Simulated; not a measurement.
# What LDA and CCSD(T) cost for AlSnSiH3Cl2

AlSnSiH3Cl2 has 8 atoms, and is taken here as neutral and with spin multiplicity 1. A run at the CCSD(T)/def2-TZVPP level (260 basis functions) needed 4.4 min, on 4 threads of an Arm Neoverse V1. Every run below took under five minutes.

Neighbour distances include: Sn–Cl 2.71 Å, Sn–Si 2.71 Å, Al–Sn 2.90 Å, Al–Cl 2.09 to 2.24 Å. Single points, run with an electronic-structure code. Settings: core potential. Each one ran with 4 threads of an Arm Neoverse V1.

| Method | Basis | Energy (hartree) | Correlation energy (hartree) | HOMO–LUMO gap (eV) | Dipole (D) | Wall time | Notes |
| --- | --- | --- | --- | --- | --- | --- | --- |
| LDA | def2-TZVPP (260 functions) | −1663.09315 | – | 2.13 | – | 2.0 s |  |
| revPBE-D4 | def2-TZVPP (260 functions) | −1668.40998 | – | 2.26 | – | 3.3 s |  |
| B97M-V | def2-TZVPP (260 functions) | −1668.25601 | – | 2.47 | – | 14 s |  |
| r²SCAN-D4 | def2-TZVPP (260 functions) | −1668.59344 | – | 2.55 | 2.84 | 8.5 s | also forces |
| CAM-B3LYP-D4 | def2-TZVPP (260 functions) | −1668.64186 | – | 5.78 | – | 7.5 s |  |
| HSE06-D4 | def2-TZVPP (260 functions) | −1668.07001 | – | 3.03 | – | 6.5 s |  |
| PBE0-D4 | def2-TZVPP (260 functions) | −1668.09986 | – | 3.77 | – | 6.5 s |  |
| PBE-QIDH | def2-TZVPP (260 functions) | −1667.54888 | – | – | – | 10 s | 24 frozen orbitals |
| MP2 | def2-QZVPP (452 functions) | −1666.33530 | −1.16202 | – | – | 28 s | 24 frozen orbitals |
| RPA@PBE | def2-TZVPP (260 functions) | −1666.49607 | −1.43961 | – | – | 8.0 s | 24 frozen orbitals |
| CCSD(T) | def2-TZVPP (260 functions) | −1666.11143 | −0.98050 | – | – | 4.4 min | 24 frozen orbitals |

At the same numerical settings on the same kind of machine, PBE-QIDH/def2-TZVPP took about 5.1 times as long as LDA/def2-TZVPP, RPA@PBE/def2-TZVPP about 4.1 times and CCSD(T)/def2-TZVPP about 130 times. No ratio to LDA/def2-TZVPP is drawn for r²SCAN-D4/def2-TZVPP or MP2/def2-QZVPP, since the runs differ in settings.

The CCSD(T)/def2-TZVPP run was launched with `dft run in.yaml --threads 4 --pin off --events-out ev --progress --plain --max-ram 10444MiB`.

Each time is the wall time of a single run on a host shared with other jobs, which makes it rough. The times of the program are those of a development build of December 2026. Unless noted, its times include a search for a lower state from other starts. The results hold for the settings shown, and need not be converged.
